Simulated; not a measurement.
# The cost of calculations on ScF3

ScF3 has 4 atoms, and is taken here as neutral and with spin multiplicity 3, which need not be its ground state. A run at the CCSD(T)/def2-TZVPP level (157 basis functions) needed 3.1 min, on 4 threads of an Arm Neoverse V1, building on an earlier run. Every run below took under five minutes.

Neighbour distances: Sc–F 1.96 Å. Single points, computed with an electronic-structure code. Settings: unrestricted; no search from other starts; started from an earlier run. Hardware for each run: 4 threads of an Arm Neoverse V1.

| Method | Basis | Energy (hartree) | Correlation energy (hartree) | Wall time | Notes |
| --- | --- | --- | --- | --- | --- |
| LDA | def2-TZVP (138 functions) | −1056.57871 | – | 2.4 s |  |
| PBE-D4 | def2-TZVP (138 functions) | −1059.93057 | – | 4.8 s |  |
| r²SCAN-D4 | def2-TZVP (138 functions) | −1060.26552 | – | 13 s |  |
| HF | def2-TZVP (138 functions) | −1058.25788 | – | 14 s |  |
| B3LYP-D4 | def2-TZVP (138 functions) | −1060.42899 | – | 7.0 s |  |
| PBE0-D4 | def2-TZVP (138 functions) | −1059.92142 | – | 7.0 s |  |
| ωB97X-V | def2-TZVP (138 functions) | −1060.16122 | – | 26 s |  |
| MP2 | def2-TZVP (138 functions) | −1059.22267 | −0.96478 | 11 s | 8 frozen orbitals |
| RPA@PBE | def2-TZVP (138 functions) | −1059.76762 | −1.66784 | 3.8 s | 8 frozen orbitals |
| CCSD(T) | def2-TZVPP (157 functions) | −1059.29375 | −1.03204 | 3.1 min | 8 frozen orbitals |

No ratio to PBE-D4/def2-TZVP is drawn for the higher levels, because of different settings or a start from an earlier run.

The CCSD(T)/def2-TZVPP run was launched with `dft run in.yaml --threads 4 --pin off --events-out ev --progress --plain --max-ram 3916MiB`.

Times are wall-clock times, each measured once on a shared host, where other jobs can slow it. The program was a development build of December 2026, and later builds may differ in speed. Results belong to these settings; their convergence is not shown here.
